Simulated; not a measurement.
# Timings for Si7: PBE, PBE0 and more

Si7 has 7 atoms, and is taken here as neutral and with spin multiplicity 5, which need not be its ground state. A run at the PBE0-D4/def2-TZVP level (259 basis functions) finished in 12 s, on 4 threads of an Intel Xeon 6975P-C (Granite Rapids), building on an earlier run. Every run below took under a minute.

Neighbour distances: Si–Si 2.34 to 2.66 Å. Single points, run with an electronic-structure code. Settings: def2-TZVP (259 functions); unrestricted; no search from other starts; started from an earlier run. Each one ran with 4 threads of an Intel Xeon 6975P-C (Granite Rapids).
- PBE-D4: 4.0 s; energy −2025.43854 hartree
- revPBE-D4: 3.6 s; energy −2026.06372 hartree
- r²SCAN-D4: 9.0 s; energy −2026.23958 hartree
- LC-ωPBE: 11 s; energy −2025.65743 hartree
- PBE0-D4: 12 s; energy −2025.59229 hartree

No ratio to PBE-D4 is drawn for r²SCAN-D4, LC-ωPBE or PBE0-D4, because of a start from an earlier run.

The PBE0-D4 run was launched with `dft run in.yaml --threads 4 --pin off --events-out ev --progress --plain --max-ram 4787MiB`.

Each time is the wall time of a single run on a shared host, where other jobs can slow it. The program was a development build of December 2026, and later builds may differ in speed. The results hold for the settings shown, and need not be converged.
